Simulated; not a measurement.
What r²SCAN and PBE0 cost for GaSi2PH6

GaSi2PH6 (SMILES [SiH2]1[SiH2][GaH][PH]1) has 10 atoms, and is taken here as neutral and with spin multiplicity 3, which need not be its ground state. A run at the PBE0/def2-TZVPD level (237 basis functions) took 40 s, on 2 threads of an Arm Neoverse V2.

Neighbour distances include: Ga–P 2.33 Å, Ga–Si 2.42 Å, Si–P 2.28 Å, Si–Si 2.36 Å. Single point, run with an electronic-structure code. Settings: def2-TZVPD (237 functions); unrestricted. PBE0 took 40 s on 2 threads of an Arm Neoverse V2. Result: energy −2848.10582 hartree.

Another geometry was used too. Neighbour distances include: Ga–P 2.39 Å, Ga–Si 2.47 Å, Si–P 2.27 Å, Si–Si 2.41 Å. Single point, run with an electronic-structure code. Settings: def2-SVP (116 functions); unrestricted; no search from other starts. r²SCAN-D4 took 7.5 s on 2 threads of an Arm Neoverse V2. Result: energy −2848.07841 hartree.

The PBE0/def2-TZVPD run was launched with:
    dft run input.yaml --threads 2 --pin off --max-ram 4350MiB --events-out events.jsonl --progress --plain --runs-dir runs

Each time is the wall time of a single run on a shared host, where other jobs can slow it. The program was a development build of December 2026, and later builds may differ in speed. Unless noted, its times include a search for a lower state from other starts. The results hold for the settings shown, and need not be converged.
